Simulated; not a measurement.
# The cost of calculations on GeSbH4S

GeSbH4S (SMILES [SH][GeH2][SbH-]) has 7 atoms, and is taken here with a charge of −1 and with spin multiplicity 3, which need not be its ground state. A run at the PBE0/def2-TZVPD level (192 basis functions) took 21 s, on 2 threads of an Arm Neoverse V1. Every run below took under a minute.

Neighbour distances include: Ge–Sb 2.58 Å, Ge–S 2.37 Å, Sb–H 1.74 Å, Ge–H 1.56 Å. Single point, run with an electronic-structure code. Settings: def2-TZVPD (192 functions); unrestricted; core potential. PBE0 took 21 s on 2 threads of an Arm Neoverse V1. Result: energy −2717.47929 hartree.

Another geometry was used too. Neighbour distances include: Ge–Sb 2.55 Å, Ge–S 2.35 Å, Sb–H 1.73 Å, Ge–H 1.56 Å. Single point, computed with an electronic-structure code. Settings: def2-SVPD (129 functions); unrestricted; no search from other starts; core potential. r²SCAN-D4 took 7.8 s on 2 threads of an Arm Neoverse V1. Result: energy −2717.53646 hartree.

The PBE0/def2-TZVPD run was launched with `dft run input.yaml --threads 2 --pin off --max-ram 4350MiB --events-out events.jsonl --progress --plain --runs-dir runs`.

Each time is the wall time of a single run on a shared host, where other jobs can slow it. The times of the program are those of a development build of December 2026. Unless noted, its times include a search for a lower state from other starts. The results hold for the settings shown, and need not be converged.
